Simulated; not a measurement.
# The cost of calculations on In14SiO24

The system is a supercell of composition In14SiO24. A run at the HSE06 level (39 atoms, 1×1×1 shifted k mesh) needed 2.3 min, on 8 threads of an Intel Xeon Platinum 8488C (Sapphire Rapids), building on an earlier run. Every run below took under five minutes.

Cell: 39 atoms, edges of 8.910 Å, angles of 109.5°, 13.96 Å³ per atom. Single points with forces, run with an electronic-structure code. Settings: a 1×1×1 shifted k mesh; spin-polarised; total moment held. Each run used 8 threads of an Intel Xeon Platinum 8488C (Sapphire Rapids).
- LDA (plane waves to 420 eV with PAW (an earlier set)): 8.4 s; gap 0.06 eV, largest force 0.369 eV/Å, net moment 2.00 μB
- PBE (plane waves to 550 eV with PAW (an earlier set)): 13 s; gap 0.06 eV, largest force 0.027 eV/Å, net moment 2.00 μB
- r²SCAN (plane waves to 500 eV with PAW (an earlier set)): 18 s; gap 0.11 eV, largest force 0.380 eV/Å, net moment 2.00 μB
- HSE06 (plane waves to 420 eV with PAW (an earlier set); started from an earlier run; also populations, field gradients and analysis of states): 2.3 min; gap 0.92 eV, largest force 1.122 eV/Å, net moment 2.00 μB

No ratio to PBE is drawn for r²SCAN or HSE06, since the runs differ in settings. The gap is 0.86 eV wider with HSE06 than with LDA. At one k point in this cell, the results of HSE06 may be off.

The HSE06 run was launched with `dft run input.yaml --threads 8 --pin off --max-ram 18841MiB --backend cpu --events-out ev --progress --plain --runs-dir out`.

Each time is the wall time of a single run on a host shared with other jobs, which makes it rough. The times of the program are those of a development build of December 2026. With spin, its times can include a search for a lower state. Gaps lie between the cell's highest filled and lowest empty level on the k mesh. The 1×1×1 mesh is coarse, and a denser one would cost more. Results belong to these settings; their convergence is not shown here.
